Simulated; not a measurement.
# C2H8BClO at 3 levels of theory: results, times and hardware

C2H8BClO (SMILES C[OH+][BH-](C)Cl) has 13 atoms, and is taken here as neutral and with spin multiplicity 1. A run at the CCSD(T)/def2-SVP level (114 basis functions) needed 13 s, on 2 threads of an Arm Neoverse V1. Every run below took under a minute.

Neighbour distances include: B–Cl 1.86 Å, C–O 1.43 Å, B–O 1.64 Å, B–C 1.59 Å. Single points, computed with an electronic-structure code. Each one ran with 2 threads of an Arm Neoverse V1.
- MP2 (def2-TZVPP, 278 functions; 9 frozen orbitals): 7.5 s; energy −640.47584 hartree, correlation energy −0.91480 hartree
- CCSD(T) (def2-SVP, 114 functions; 9 frozen orbitals): 13 s; energy −639.99670 hartree, correlation energy −0.79690 hartree

No cost ratio is given, since the runs differ in settings.

Another geometry was used too. Neighbour distances include: B–Cl 1.85 Å, C–O 1.43 Å, B–O 1.64 Å, B–C 1.61 Å. Single point, computed with an electronic-structure code. Settings: def2-SVP (114 functions); no search from other starts. r²SCAN-D4 took 2.2 s on 2 threads of an Arm Neoverse V1. Result: energy −640.92372 hartree, HOMO–LUMO gap 6.60 eV.

The CCSD(T)/def2-SVP run was launched with `dft run input.yaml --threads 2 --pin off --max-ram 5220MiB --events-out events.jsonl --progress --plain --runs-dir runs`.

Each time is the wall time of a single run on a host shared with other jobs, which makes it rough. The program was a development build of December 2026, and later builds may differ in speed. Unless noted, its times include a search for a lower state from other starts. The results hold for the settings shown, and need not be converged.
